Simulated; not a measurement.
# Timings for SrZn2S3: PBEsol and r²SCAN

The system is a crystal of composition SrZn2S3. A relaxation of cell and atoms at the r²SCAN+rVV10 level (6 atoms, 6×6×2 k mesh) took 75 s, on 2 threads of an Arm Neoverse V2. Every run below took under five minutes.

Starting cell: 6 atoms, space group P3m1, edges of 3.972, 3.972 and 10.358 Å, angles of 90°, 90° and 120°, 23.58 Å³ per atom. Relaxation of cell and atoms, computed with an electronic-structure code. Settings: plane waves to 500 eV with PAW; a 6×6×2 k mesh; no spin polarisation. r²SCAN+rVV10 took 75 s on 2 threads of an Arm Neoverse V2. Result: relaxed volume 23.87 Å³/atom, gap 2.05 eV.

Starting cell: 6 atoms, space group P1, edges of 3.931, 3.911 and 10.319 Å, angles of 88.5°, 89.6° and 119.3°, 23.05 Å³ per atom. Relaxation of cell and atoms, computed with an electronic-structure code. Further output: fields on a grid. Settings: plane waves to 420 eV with PAW; a 6×6×2 k mesh; no spin polarisation. PBEsol took 2.1 min on 2 threads of an Arm Neoverse V2. Result: relaxed volume 22.00 Å³/atom, gap 1.37 eV.

The r²SCAN+rVV10 run was launched with `dft run input.yaml --threads 2 --pin off --max-ram 2211MiB --backend cpu --events-out ev --progress --plain --runs-dir out`.

Each time is the wall time of a single run on a host shared with other jobs, which makes it rough. The times of the program are those of a development build of December 2026. Gaps are read on the k mesh, which can miss the band edges. Results belong to these settings; their convergence is not shown here.
